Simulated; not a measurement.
# Timings for LiGeSiH3ClF: r²SCAN, CCSD(T) and more

LiGeSiH3ClF has 8 atoms, and is taken here as neutral and with spin multiplicity 1. A run at the CCSD(T)/def2-SVP level (106 basis functions) finished in 7.8 s, on 2 threads of an Arm Neoverse V2. Every run below took under ten seconds.

Neighbour distances include: Ge–Si 2.52 Å, Ge–F 1.95 Å, Li–Ge 2.68 Å, Si–Cl 2.21 Å. Single points, computed with an electronic-structure code. Each run used 2 threads of an Arm Neoverse V2.
- PBE0 (def2-TZVPD, 227 functions; also forces): 9.3 s; energy −2935.42171 hartree, HOMO–LUMO gap 5.02 eV, dipole 2.31 D
- MP2 (def2-TZVPP, 224 functions; 20 frozen orbitals): 4.8 s; energy −2933.49205 hartree, correlation energy −0.85672 hartree
- CCSD(T) (def2-SVP, 106 functions; 20 frozen orbitals): 7.8 s; energy −2932.68746 hartree, correlation energy −0.70469 hartree

No ratio to PBE0/def2-TZVPD is drawn for MP2/def2-TZVPP or CCSD(T)/def2-SVP, since the runs differ in settings.

Another geometry was used too. Neighbour distances include: Ge–Si 2.46 Å, Ge–F 2.15 Å, Li–Ge 3.05 Å, Si–Cl 2.14 Å. Single point, run with an electronic-structure code. Settings: def2-SVP (106 functions); no search from other starts. r²SCAN-D4 took 2.1 s on 2 threads of an Arm Neoverse V2. Result: energy −2935.30147 hartree.

The CCSD(T)/def2-SVP run was launched with `dft run input.yaml --threads 2 --pin off --max-ram 4350MiB --events-out events.jsonl --progress --plain --runs-dir runs`.

Each time is the wall time of a single run on a host shared with other jobs, which makes it rough. The times of the program are those of a development build of December 2026. Unless noted, its times include a search for a lower state from other starts. Results belong to these settings; their convergence is not shown here.
